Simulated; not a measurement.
# Timings for C4H3F3S: HF and r²SCAN

C4H3F3S (SMILES FCC(=C=S)C(F)F) has 11 atoms, and is taken here as neutral and with spin multiplicity 1. A run at the r²SCAN-D4/def2-SVP level (131 basis functions) finished in 1.9 s, on 4 threads of an Arm Neoverse V1. Every run below took under ten seconds.

Neighbour distances: C–S 1.55 Å, C–F 1.36 Å, C–C 1.31 to 1.51 Å, C–H 1.10 Å. Single points, computed with an electronic-structure code. Each run used 4 threads of an Arm Neoverse V1.
- r²SCAN-D4 (def2-SVP, 131 functions; no search from other starts): 1.9 s; energy −851.18312 hartree
- HF (STO-3G, 47 functions): 0.20 s; energy −838.56648 hartree

No cost ratio is given, since the runs differ in settings.

The r²SCAN-D4/def2-SVP run was launched with `dft run input.yaml --threads 4 --pin off --max-ram 7830MiB --events-out events.jsonl --progress --plain --runs-dir runs`.

Times are wall-clock times, each measured once on a shared host, where other jobs can slow it. The times of the program are those of a development build of December 2026. Unless noted, its times include a search for a lower state from other starts. The results hold for the settings shown, and need not be converged.
